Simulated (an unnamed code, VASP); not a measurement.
Timings for KRh3: PBE and r²SCAN

The system is a crystal of composition KRh3. A relaxation of cell and atoms at the r²SCAN level (4 atoms, 12×12×12 k mesh) needed 4.7 min in VASP, with 4 MPI ranks on an Intel Xeon 6975P-C (Granite Rapids).

Starting cell: 4 atoms, space group Pm-3m, edges of 4.092 Å, angles of 90°, 17.13 Å³ per atom. Relaxation of cell and atoms, run with VASP 6.6.1. Settings: plane waves to 600 eV with PAW (K_sv, Rh_pv); a 12×12×12 k mesh; no spin polarisation. r²SCAN took 4.7 min with 4 MPI ranks on an Intel Xeon 6975P-C (Granite Rapids). Result: relaxed volume 16.69 Å³/atom, no gap.

The time of r²SCAN includes a first step with PBE, which took 29 s. A busy host probably lengthened the run of r²SCAN.

The starting cell is the same as at the start above. Relaxation of cell and atoms, run with the unnamed code. Settings: plane waves to 420 eV with PAW; a 12×12×12 k mesh; no spin polarisation. PBE result: relaxed volume 17.08 Å³/atom, no gap.

Each step of the r²SCAN run was launched with:
    mpirun -np 4 vasp_std > vasp.out

Times are wall-clock times, each measured once on a host shared with other jobs, which makes it rough. The unnamed code was a development build of December 2026. Results belong to these settings; their convergence is not shown here.
